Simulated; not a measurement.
# InBNH2 at 2 levels of theory: results, times and hardware

InBNH2 (SMILES B=[N][InH+]) has 5 atoms, and is taken here with a charge of +1 and with spin multiplicity 1. A run at the r²SCAN-D4/def2-SVP level (64 basis functions) finished in 0.78 s, on 1 thread of an Intel Xeon 6975P-C (Granite Rapids).

Neighbour distances: In–N 1.99 Å, B–N 1.26 Å, In–H 1.74 Å, B–H 1.14 Å. Single points, run with an electronic-structure code. Each one ran with 1 thread of an Intel Xeon 6975P-C (Granite Rapids).
- r²SCAN-D4 (def2-SVP, 64 functions; no search from other starts; core potential): 0.78 s; energy −270.61144 hartree, HOMO–LUMO gap 4.46 eV
- HF (STO-3G, 39 functions): 0.26 s; energy −5762.02922 hartree

No ratio is drawn from the two times, since the runs differ in settings.

The r²SCAN-D4/def2-SVP run was launched with `dft run input.yaml --threads 1 --pin off --max-ram 2610MiB --events-out events.jsonl --progress --plain --runs-dir runs`.

Each time is the wall time of a single run on a shared host, where other jobs can slow it. The times of the program are those of a development build of December 2026. Unless noted, its times include a search for a lower state from other starts. Results belong to these settings; their convergence is not shown here.
